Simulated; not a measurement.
# Timings for C3H8BrGa: r²SCAN, CCSD(T) and more

C3H8BrGa (SMILES C[CH2][Ga]([CH3])[Br]) has 13 atoms, and is taken here as neutral and with spin multiplicity 1. A run at the CCSD(T)/def2-SVP level (146 basis functions) finished in 74 s, on 2 threads of an AMD EPYC 7R43 (Zen 3).

Neighbour distances: Ga–Br 2.36 Å, Ga–C 1.98 to 1.99 Å, C–C 1.53 Å, C–H 1.09 to 1.10 Å. Single points, computed with an electronic-structure code. Hardware for each run: 2 threads of an AMD EPYC 7R43 (Zen 3).
- PBE0 (def2-SVPD, 203 functions; also forces): 12 s; energy −4616.88048 hartree, HOMO–LUMO gap 6.42 eV, dipole 3.09 D
- MP2 (def2-TZVPP, 301 functions; 21 frozen orbitals): 19 s; energy −4615.07850 hartree, correlation energy −1.03459 hartree
- CCSD(T) (def2-SVP, 146 functions; 21 frozen orbitals): 74 s; energy −4614.29244 hartree, correlation energy −0.94221 hartree

No ratio to PBE0/def2-SVPD is drawn for MP2/def2-TZVPP or CCSD(T)/def2-SVP, since the runs differ in settings.

Another geometry was used too. Neighbour distances: Ga–Br 2.32 Å, Ga–C 2.05 to 2.07 Å, C–C 1.53 Å, C–H 1.09 to 1.10 Å. Single point, computed with an electronic-structure code. Settings: def2-SVP (146 functions); no search from other starts. r²SCAN-D4 took 5.1 s on 2 threads of an Intel Xeon at 2.5 GHz (Skylake/Cascade Lake). Result: energy −4617.47159 hartree, HOMO–LUMO gap 4.83 eV.

The CCSD(T)/def2-SVP run was launched with `dft run input.yaml --threads 2 --pin off --max-ram 4350MiB --events-out events.jsonl --progress --plain --runs-dir runs`.

Times are wall-clock times, each measured once on a shared host, where other jobs can slow it. The times of the program are those of a development build of December 2026. Unless noted, its times include a search for a lower state from other starts. Results belong to these settings; their convergence is not shown here.
